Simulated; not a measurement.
# AlGeSbHF at 2 levels of theory: results, times and hardware

AlGeSbHF (SMILES [F][Al+][GeH-]#[Sb]) has 5 atoms, and is taken here as neutral and with spin multiplicity 1. A run at the r²SCAN-D4/def2-SVP level (95 basis functions) took 4.5 s, on 1 thread of an Arm Neoverse V2. Every run below took under ten seconds.

Neighbour distances: Ge–Sb 2.65 Å, Al–Ge 2.43 Å, Al–F 1.67 Å, Ge–H 1.68 Å. Single points, run with an electronic-structure code. Each run used 1 thread of an Arm Neoverse V2.

| Method | Basis | Energy (hartree) | Wall time | Notes |
| --- | --- | --- | --- | --- |
| r²SCAN-D4 | def2-SVP (95 functions) | −2659.73865 | 4.5 s | no search from other starts; core potential |
| HF | STO-3G (60 functions) | −8640.67461 | 2.2 s |  |

No cost ratio is given, since the runs differ in settings.

The r²SCAN-D4/def2-SVP run was launched with `dft run input.yaml --threads 1 --pin off --max-ram 2610MiB --events-out events.jsonl --progress --plain --runs-dir runs`.

Times are wall-clock times, each measured once on a shared host, where other jobs can slow it. The program was a development build of December 2026, and later builds may differ in speed. Unless noted, its times include a search for a lower state from other starts. Results belong to these settings; their convergence is not shown here.
